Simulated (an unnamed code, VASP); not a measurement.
# The cost of calculations on RhS2

The system is a crystal of composition RhS2. A run at the r²SCAN level (3 atoms, 6×6×10 k mesh) finished in 1.7 min in VASP, with 1 MPI rank on an Intel Xeon.

Starting cell: 3 atoms, space group P4/mmm, edges of 4.567, 4.567 and 2.808 Å, angles of 90°, 19.52 Å³ per atom. Relaxation of cell and atoms, computed with the unnamed code. Further output: populations. Settings: plane waves to 420 eV with PAW; a 4×4×6 k mesh; spin-polarised; PBE. Result: relaxed volume 16.54 Å³/atom, no gap.

Another cell: 3 atoms, space group P4/mmm, edges of 4.316, 4.316 and 2.843 Å, angles of 90°, 17.66 Å³ per atom. Single point with forces, stress and fields on a grid, run with VASP 6.6.1. Settings: plane waves to 550 eV with PAW (Rh_pv, S); a 6×6×10 k mesh; no spin polarisation. r²SCAN took 1.7 min with 1 MPI rank on an Intel Xeon. Result: no gap, pressure −5.9 GPa.

The time of r²SCAN includes a first step with PBE, which took 26 s.

Each step of the r²SCAN run was launched with `mpirun -np 1 vasp_std > vasp.out`.

Each time is the wall time of a single run on a host shared with other jobs, which makes it rough. The unnamed code was a development build of December 2026. Some runs may not have reached the lowest state. Results belong to these settings; their convergence is not shown here.
